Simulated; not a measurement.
# CHF2GaO: results and run times by method

CHF2GaO has 6 atoms, and is taken here as neutral and with spin multiplicity 1. A run at the r²SCAN-D4/def2-SVP level (93 basis functions) took 1.7 s, on 2 threads of an Arm Neoverse V1.

Neighbour distances include: Ga–F 1.83 Å, Ga–C 2.43 Å, C–F 1.37 Å, C–O 1.26 Å. Single points, run with an electronic-structure code. Hardware for each run: 2 threads of an Arm Neoverse V1.
- r²SCAN-D4 (def2-SVP, 93 functions; no search from other starts): 1.7 s; energy −2237.79963 hartree
- HF (STO-3G, 39 functions): 0.72 s; energy −2208.62903 hartree

No ratio is drawn from the two times, since the runs differ in settings.

The r²SCAN-D4/def2-SVP run was launched with `dft run input.yaml --threads 2 --pin off --max-ram 4350MiB --events-out events.jsonl --progress --plain --runs-dir runs`.

Each time is the wall time of a single run on a host shared with other jobs, which makes it rough. The times of the program are those of a development build of December 2026. Unless noted, its times include a search for a lower state from other starts. The results hold for the settings shown, and need not be converged.
